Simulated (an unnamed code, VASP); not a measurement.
# AlSbTe4: results and run times by method

The system is a crystal of composition AlSbTe4. A relaxation of cell and atoms at the r²SCAN+rVV10 level (6 atoms, 6×6×4 k mesh) needed 69 min in VASP, with 1 MPI rank on an AMD EPYC (Zen 5).

Starting cell: 6 atoms, space group P4/mmm, edges of 4.892, 4.892 and 7.468 Å, angles of 90°, 29.78 Å³ per atom. Relaxation of cell and atoms, run with VASP 6.6.1. Settings: plane waves to 550 eV with PAW (Al, Sb, Te); a 6×6×4 k mesh; no spin polarisation. r²SCAN+rVV10 took 69 min with 1 MPI rank on an AMD EPYC (Zen 5). Result: relaxed volume 30.60 Å³/atom, no gap.

The time of r²SCAN+rVV10 includes a first relaxation with PBE, which took 7.0 min.

Starting cell: 6 atoms, space group P1, edges of 4.816, 4.875 and 7.372 Å, angles of 91.3°, 90.7° and 91.3°, 28.83 Å³ per atom. Relaxation of cell and atoms, computed with the unnamed code. Settings: plane waves to 420 eV with PAW; a 4×4×2 k mesh; no spin polarisation; PBEsol. Result: relaxed volume 30.39 Å³/atom, gap 0.15 eV.

Each step of the r²SCAN+rVV10 run was launched with `mpirun -np 1 vasp_std > vasp.out`.

Times are wall-clock times, each measured once on a host shared with other jobs, which makes it rough. The unnamed code was a development build of December 2026. Gaps are read on the k mesh, which can miss the band edges. The results hold for the settings shown, and need not be converged.
